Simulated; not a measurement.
What PBE and CCSD(T) cost for AgH2Se

AgH2Se (SMILES [Ag+].[SeH2]) has 4 atoms, and is taken here with a charge of +1 and with spin multiplicity 1. A run at the CCSD(T)/def2-TZVPPD level (147 basis functions) finished in 23 s, on 2 threads of an Arm Neoverse V1. Every run below took under a minute.

Neighbour distances: Se–H 1.47 Å. No bond of normal length joins Ag and H2Se, which come within 5.04 Å. Single points, computed with an electronic-structure code. Settings: def2-TZVPPD (147 functions); core potential. Each one ran with 2 threads of an Arm Neoverse V1.

Method     Energy (hartree)  Correlation energy (hartree)  HOMO–LUMO gap (eV)  Wall time  Notes
PBE-D4     −2549.09636       –                             –                   4.4 s
r²SCAN-D4  −2549.47936       –                             –                   4.6 s
B3LYP-D4   −2549.54362       –                             –                   3.0 s
PBE0-D4    −2549.15952       –                             1.26                2.5 s
ωB97M-V    −2549.24386       –                             –                   10 s
CCSD(T)    −2547.81158       −0.91698                      –                   23 s       9 frozen orbitals

At the same numerical settings on the same kind of machine, r²SCAN-D4 took about as long as PBE-D4, ωB97M-V about 2.3 times as long and CCSD(T) about 5.1 times as long.

The CCSD(T) run was launched with:
    dft run in.yaml --threads 2 --pin off --events-out ev --progress --plain --max-ram 5222MiB

Each time is the wall time of a single run on a shared host, where other jobs can slow it. The times of the program are those of a development build of December 2026. Unless noted, its times include a search for a lower state from other starts. Results belong to these settings; their convergence is not shown here.
